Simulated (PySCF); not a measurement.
# What ωB97X-D and PBE0 cost for CH2F6Si2

CH2F6Si2 has 11 atoms, and is taken here as neutral and with spin multiplicity 1. An NMR calculation at the PBE0/pcSseg-1 level (177 basis functions) needed 16 s in PySCF, on 1 thread of an AMD EPYC 9R45 (Zen 5). Every run below took under a minute.

Neighbour distances: Si–F 1.60 Å, Si–C 1.84 Å, C–H 1.10 Å. NMR calculations, run with PySCF 2.14.0 (with in-house routines). Settings: pcSseg-1 (177 functions); density fitting. Hardware for each run: 1 thread of an AMD EPYC 9R45 (Zen 5).
- PBE0 (also field gradients and fields on a grid): 16 s; mean C shielding 193.9 ppm, mean H shielding 30.84 ppm, HOMO–LUMO gap 11.27 eV
- ωB97X-D: 15 s; mean C shielding 194.0 ppm, mean H shielding 30.97 ppm, HOMO–LUMO gap 15.06 eV

No cost ratio is given, since the runs differ in settings.

Times are wall-clock times, each measured once on a shared host, where other jobs can slow it. The results hold for the settings shown, and need not be converged.
